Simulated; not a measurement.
# Timings for AlBSiHF: r²SCAN, CCSD(T) and more

AlBSiHF has 5 atoms, and is taken here with a charge of +1 and with spin multiplicity 2. A run at the CCSD(T)/def2-SVP level (69 basis functions) finished in 6.9 s, on 1 thread of an Arm Neoverse V1. Every run below took under a minute.

Neighbour distances include: Al–Si 2.42 Å, Al–F 1.63 Å, B–Si 1.91 Å, Al–B 2.47 Å. Single points, run with an electronic-structure code. Settings: unrestricted. Each one ran with 1 thread of an Arm Neoverse V1.
- PBE0 (def2-TZVPD, 172 functions; also forces): 14 s; energy −656.61568 hartree
- MP2 (def2-TZVPP, 160 functions; 12 frozen orbitals): 16 s; energy −655.83229 hartree, correlation energy −0.48049 hartree
- CCSD(T) (def2-SVP, 69 functions; 12 frozen orbitals): 6.9 s; energy −655.42533 hartree, correlation energy −0.42293 hartree

No ratio to PBE0/def2-TZVPD is drawn for MP2/def2-TZVPP or CCSD(T)/def2-SVP, since the runs differ in settings.

Another geometry was used too. Neighbour distances include: Al–Si 2.51 Å, Al–F 1.63 Å, B–Si 1.93 Å, Al–B 2.07 Å. Single point, computed with an electronic-structure code. Settings: def2-SVP (69 functions); unrestricted; no search from other starts. r²SCAN-D4 took 5.1 s on 1 thread of an Arm Neoverse V1. Result: energy −656.51390 hartree.

The CCSD(T)/def2-SVP run was launched with `dft run input.yaml --threads 1 --pin off --max-ram 2610MiB --events-out events.jsonl --progress --plain --runs-dir runs`.

Each time is the wall time of a single run on a host shared with other jobs, which makes it rough. The program was a development build of December 2026, and later builds may differ in speed. Unless noted, its times include a search for a lower state from other starts. Results belong to these settings; their convergence is not shown here.
